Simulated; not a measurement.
# Timings for C3H9OSi: r²SCAN, CCSD(T) and more

C3H9OSi (SMILES CCO[SiH]C) has 14 atoms, and is taken here as neutral and with spin multiplicity 2. A run at the CCSD(T)/def2-SVP level (119 basis functions) took 63 s, on 2 threads of an Arm Neoverse V1. Every run below took under five minutes.

Neighbour distances include: Si–O 1.67 Å, Si–C 1.89 Å, C–O 1.43 Å, C–C 1.52 Å. Single points, computed with an electronic-structure code. Settings: unrestricted. Hardware for each run: 2 threads of an Arm Neoverse V1.
- MP2 (def2-TZVPP, 292 functions; 9 frozen orbitals): 13 s; energy −483.60339 hartree, correlation energy −0.86763 hartree
- CCSD(T) (def2-SVP, 119 functions; 9 frozen orbitals): 63 s; energy −483.18524 hartree, correlation energy −0.78060 hartree

No ratio is drawn from the two times, since the runs differ in settings.

Another geometry was used too. Neighbour distances include: Si–O 1.63 Å, Si–C 1.89 Å, C–O 1.39 Å, C–C 1.52 Å. Single point, computed with an electronic-structure code. Settings: def2-SVP (119 functions); unrestricted; no search from other starts. r²SCAN-D4 took 3.9 s on 2 threads of an Arm Neoverse V1. Result: energy −484.06106 hartree.

The CCSD(T)/def2-SVP run was launched with `dft run input.yaml --threads 2 --pin off --max-ram 4350MiB --events-out events.jsonl --progress --plain --runs-dir runs`.

Times are wall-clock times, each measured once on a host shared with other jobs, which makes it rough. The program was a development build of December 2026, and later builds may differ in speed. Unless noted, its times include a search for a lower state from other starts. The results hold for the settings shown, and need not be converged.
